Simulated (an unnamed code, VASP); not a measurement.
# What PBE and HSE06 cost for YIn

The system is a crystal of composition YIn. A run at the HSE06 level (2 atoms, 4×4×4 k mesh) needed 6.3 min in VASP, with 1 MPI rank on an Intel Xeon 6975P-C (Granite Rapids).

Cell: 2 atoms, space group Pm-3m, edges of 3.810 Å, angles of 90°, 27.65 Å³ per atom. Single points, run with VASP 6.6.1. Settings: no spin polarisation.
- PBE (plane waves to 520 eV with PAW (In_d, Y_sv); 6×6×6 mesh; also fields on a grid): 19 s with 1 MPI rank on an AMD EPYC 9R14 (Zen 4); no gap, pressure −1.9 GPa
- r²SCAN (plane waves to 520 eV with PAW (In_d, Y_sv); 6×6×6 mesh; also fields on a grid): 2.0 min with 1 MPI rank on an AMD EPYC 7R13 (Zen 3); no gap, pressure −2.5 GPa
- HSE06 (plane waves to 400 eV with PAW (In_d, Y_sv); 4×4×4 mesh): 6.3 min with 1 MPI rank on an Intel Xeon 6975P-C (Granite Rapids); no gap, pressure −1.6 GPa

No ratio to PBE is drawn for r²SCAN or HSE06, since the runs differ in hardware and settings. The time of HSE06 includes a first step with PBE, which took 5.5 s.

The starting cell is the same as above. Relaxations of cell and atoms, computed with the unnamed code. Settings: a 7×7×7 k mesh; no spin polarisation. Each run used 2 threads of an Arm Neoverse V2.
- PBE (plane waves to 420 eV with PAW): relaxed volume 26.70 Å³/atom, no gap
- r²SCAN (plane waves to 500 eV with PAW; also fields on a grid): relaxed volume 26.43 Å³/atom, no gap

Starting cell: 2 atoms, space group Pm-3m, edges of 3.860 Å, angles of 90°, 28.76 Å³ per atom. Relaxation of cell and atoms, computed with the unnamed code. Further output: fields on a grid. Settings: plane waves to 420 eV with fully relativistic PAW; a 4×4×4 k mesh; noncollinear spin. PBE0+SOC result: relaxed volume 26.93 Å³/atom, no gap.

Each step of the HSE06 run was launched with `mpirun -np 1 vasp_std > vasp.out`.

Times are wall-clock times, each measured once on a shared host, where other jobs can slow it. The results hold for the settings shown, and need not be converged.
